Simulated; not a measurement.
How long does PBE0 take for Cu2Al2?

Cu2Al2 has 4 atoms, and is taken here as neutral and with spin multiplicity 3, which need not be its ground state. A run at the PBE0-D4/def2-TZVP level (164 basis functions) finished in 7.0 s, on 4 threads of an Arm Neoverse V1, building on an earlier run. Every run below took under a minute.

Neighbour distances: Cu–Cu 2.25 Å, Cu–Al 2.45 Å, Al–Al 2.69 Å. Single points, computed with an electronic-structure code. Settings: def2-TZVP (164 functions); unrestricted; no search from other starts; started from an earlier run. Each one ran with 4 threads of an Arm Neoverse V1.

Method      Energy (hartree)  Wall time
BLYP-D4     −3766.15030       4.0 s
PBE-D4      −3765.19454       4.1 s
r²SCAN-D4   −3765.85091       12 s
PBE0-D4     −3765.20615       7.0 s
r²SCAN0-D4  −3765.71840       13 s

No ratio to PBE-D4 is drawn for r²SCAN-D4, PBE0-D4 or r²SCAN0-D4, because of a start from an earlier run.

The PBE0-D4 run was launched with:
    dft run in.yaml --threads 4 --pin off --events-out ev --progress --plain --max-ram 4787MiB

Times are wall-clock times, each measured once on a host shared with other jobs, which makes it rough. The times of the program are those of a development build of December 2026. Results belong to these settings; their convergence is not shown here.
